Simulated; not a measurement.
# The cost of calculations on C5H2FNO2

C5H2FNO2 (SMILES N#CC1=C(F)OC(=O)C1) has 11 atoms, and is taken here as neutral and with spin multiplicity 1. A run at the CCSD(T)/def2-SVP level (136 basis functions) took 32 s, on 4 threads of an Arm Neoverse V2. Every run below took under a minute.

Neighbour distances include: C–F 1.30 Å, C–O 1.18 to 1.42 Å, C–N 1.17 Å, C–C 1.35 to 1.52 Å. Single points, computed with an electronic-structure code. Each one ran with 4 threads of an Arm Neoverse V2.

| Method | Basis | Energy (hartree) | Correlation energy (hartree) | HOMO–LUMO gap (eV) | Dipole (D) | Wall time | Notes |
| --- | --- | --- | --- | --- | --- | --- | --- |
| PBE0 | def2-SVPD (205 functions) | −495.86477 | – | 6.07 | 1.66 | 5.1 s | also forces |
| MP2 | def2-TZVPP (307 functions) | −495.93655 | −1.64994 | – | – | 9.0 s | 9 frozen orbitals |
| CCSD(T) | def2-SVP (136 functions) | −495.10002 | −1.40057 | – | – | 32 s | 9 frozen orbitals |

No ratio to PBE0/def2-SVPD is drawn for MP2/def2-TZVPP or CCSD(T)/def2-SVP, since the runs differ in settings.

Another geometry was used too. Neighbour distances include: C–F 1.31 Å, C–O 1.19 to 1.38 Å, C–N 1.15 Å, C–C 1.34 to 1.52 Å. Single point, run with an electronic-structure code. Settings: def2-SVP (136 functions); no search from other starts. r²SCAN-D4 took 1.7 s on 4 threads of an Arm Neoverse V2. Result: energy −496.11815 hartree.

The CCSD(T)/def2-SVP run was launched with `dft run input.yaml --threads 4 --pin off --max-ram 7830MiB --events-out events.jsonl --progress --plain --runs-dir runs`.

Times are wall-clock times, each measured once on a shared host, where other jobs can slow it. The program was a development build of December 2026, and later builds may differ in speed. Unless noted, its times include a search for a lower state from other starts. Results belong to these settings; their convergence is not shown here.
